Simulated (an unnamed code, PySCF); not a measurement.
# SiICl2F: results and run times by method

SiICl2F (SMILES F[Si](Cl)(Cl)I) has 5 atoms, and is taken here as neutral and with spin multiplicity 1. A run at the CCSD(T)/def2-TZVPP level (207 basis functions) finished in 73 s in the unnamed code, on 4 threads of an Intel Xeon at 2.8 GHz.

Neighbour distances: Si–I 2.40 Å, Si–Cl 2.02 Å, Si–F 1.58 Å. Single points, run with the unnamed code. Settings: core potential.

| Method | Basis | Energy (hartree) | Correlation energy (hartree) | HOMO–LUMO gap (eV) | Dipole (D) | Wall time | Hardware | Notes |
| --- | --- | --- | --- | --- | --- | --- | --- | --- |
| LDA | def2-TZVPP (207 functions) | −1602.58356 | – | 4.93 | – | 1.1 s | 4 threads, Intel Xeon at 2.8 GHz |  |
| BLYP-D4 | def2-TZVPP (207 functions) | −1607.68901 | – | 4.92 | – | 1.9 s | 4 threads, Intel Xeon at 2.8 GHz |  |
| B97M-V | def2-TZVPP (207 functions) | −1607.38339 | – | 5.72 | – | 5.5 s | 4 threads, Intel Xeon at 2.8 GHz |  |
| r²SCAN | def2-TZVPP (207 functions) | −1607.73957 | – | – | 0.76 | 3.7 s | 4 threads, Intel Xeon at 2.8 GHz | also forces |
| HF | def2-SVP (94 functions) | −1603.76277 | – | 13.58 | 0.83 | 7.2 s | 1 thread, Intel Xeon Platinum 8375C (Ice Lake) | also forces |
| HSE06-D4 | def2-TZVPP (207 functions) | −1607.22212 | – | 6.32 | – | 3.3 s | 4 threads, Intel Xeon at 2.8 GHz |  |
| LC-ωPBE | def2-TZVPP (207 functions) | −1607.38156 | – | 11.96 | – | 2.4 s | 4 threads, Intel Xeon at 2.8 GHz |  |
| PBE0-D4 | def2-TZVPP (207 functions) | −1607.24941 | – | 7.09 | – | 3.1 s | 4 threads, Intel Xeon at 2.8 GHz |  |
| B2PLYP | def2-TZVPP (207 functions) | −1607.15026 | – | – | – | 4.9 s | 4 threads, Intel Xeon at 2.8 GHz | 20 frozen orbitals |
| MP2 | def2-QZVPP (349 functions) | −1605.85244 | −1.47706 | – | – | 12 s | 4 threads, Intel Xeon at 2.8 GHz | 20 frozen orbitals |
| RPA@PBE | def2-TZVPP (207 functions) | −1606.03557 | −1.76415 | – | – | 3.8 s | 4 threads, Intel Xeon at 2.8 GHz | 20 frozen orbitals |
| CCSD(T) | def2-TZVPP (207 functions) | −1605.60635 | −1.27176 | – | – | 73 s | 4 threads, Intel Xeon at 2.8 GHz | 20 frozen orbitals |

With matching settings and hardware, B2PLYP/def2-TZVPP took about 4.3 times as long as LDA/def2-TZVPP, RPA@PBE/def2-TZVPP about 3.3 times and CCSD(T)/def2-TZVPP about 63 times. No ratio to LDA/def2-TZVPP is drawn for r²SCAN/def2-TZVPP or MP2/def2-QZVPP, since the runs differ in settings.

The geometry is the same as above. Single points with forces, computed with PySCF 2.14.0. Each run used 1 thread of an Intel Xeon at 2.7 GHz.

| Method | Basis | Energy (hartree) | Correlation energy (hartree) | HOMO–LUMO gap (eV) | Dipole (D) | Notes |
| --- | --- | --- | --- | --- | --- | --- |
| PBE | STO-3G (59 functions) | −8146.60960 | – | 5.23 | 1.60 |  |
| TPSS | def2-SVP (94 functions) | −1607.12716 | – | 5.37 | 0.64 | core potential |
| HF | def2-SVP (94 functions) | −1603.76277 | – | 13.58 | 0.83 | core potential |
| PBE0 | def2-SVP (94 functions) | −1606.67383 | – | 7.20 | 0.74 | core potential |
| MP2 | def2-TZVP (192 functions) | −1605.55694 | −1.22271 | – | – | 20 frozen orbitals; core potential |

The CCSD(T)/def2-TZVPP run was launched with `dft run in.yaml --threads 4 --pin off --events-out ev --progress --plain --max-ram 10444MiB`.

Each time is the wall time of a single run on a shared host, where other jobs can slow it. The unnamed code was a development build of December 2026, and later builds may differ in speed. Unless noted, its times include a search for a lower state from other starts. The results hold for the settings shown, and need not be converged.
